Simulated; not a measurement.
# What r²SCAN and CCSD(T) cost for GaPH6O

GaPH6O (SMILES [OH][GaH2-][PH3+]) has 9 atoms, and is taken here as neutral and with spin multiplicity 1. A run at the CCSD(T)/def2-TZVP level (152 basis functions) took 69 s, on 1 thread of an Arm Neoverse V1. Every run below took under five minutes.

Neighbour distances include: Ga–P 2.70 Å, Ga–O 1.84 Å, Ga–H 1.57 to 1.58 Å, P–H 1.41 to 1.42 Å. Single points, computed with an electronic-structure code. Each one ran with 1 thread of an Arm Neoverse V1.
- PBE0 (def2-TZVPD, 191 functions; also forces): 12 s; energy −2344.62107 hartree, HOMO–LUMO gap 7.46 eV, dipole 3.55 D
- CCSD(T) (def2-TZVP, 152 functions; 15 frozen orbitals): 69 s; energy −2343.09390 hartree, correlation energy −0.69815 hartree

No cost ratio is given, since the runs differ in settings.

Another geometry was used too. Neighbour distances include: Ga–P 2.60 Å, Ga–O 1.73 Å, Ga–H 1.54 Å, P–H 1.38 Å. Single point, computed with an electronic-structure code. Settings: def2-SVP (94 functions); no search from other starts. r²SCAN-D4 took 3.3 s on 1 thread of an Arm Neoverse V1. Result: energy −2344.53859 hartree.

The CCSD(T)/def2-TZVP run was launched with `dft run input.yaml --threads 1 --pin off --max-ram 2610MiB --events-out events.jsonl --progress --plain --runs-dir runs`.

Each time is the wall time of a single run on a host shared with other jobs, which makes it rough. The times of the program are those of a development build of December 2026. Unless noted, its times include a search for a lower state from other starts. Results belong to these settings; their convergence is not shown here.
